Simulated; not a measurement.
The cost of calculations on C3H8O2Si

C3H8O2Si (SMILES OC1COC1[SiH3]) has 14 atoms, and is taken here as neutral and with spin multiplicity 3, which need not be its ground state. A run at the PBE0/def2-SVPD level (194 basis functions) needed 27 s, on 2 threads of an Arm Neoverse V2.

Neighbour distances include: Si–C 1.91 Å, C–O 1.39 to 1.45 Å, C–C 1.55 to 1.56 Å, Si–H 1.49 Å. Single point, computed with an electronic-structure code. Settings: def2-SVPD (194 functions); unrestricted. PBE0 took 27 s on 2 threads of an Arm Neoverse V2. Result: energy −558.10224 hartree.

Another geometry was used too. Neighbour distances include: Si–C 1.91 Å, C–O 1.39 to 1.45 Å, C–C 1.53 to 1.54 Å, Si–H 1.46 to 1.47 Å. Single point, run with an electronic-structure code. Settings: def2-SVP (128 functions); unrestricted; no search from other starts. r²SCAN-D4 took 7.2 s on 2 threads of an Arm Neoverse V2. Result: energy −558.32383 hartree.

The PBE0/def2-SVPD run was launched with:
    dft run input.yaml --threads 2 --pin off --max-ram 5220MiB --events-out events.jsonl --progress --plain --runs-dir runs

Times are wall-clock times, each measured once on a shared host, where other jobs can slow it. The program was a development build of December 2026, and later builds may differ in speed. Unless noted, its times include a search for a lower state from other starts. Results belong to these settings; their convergence is not shown here.
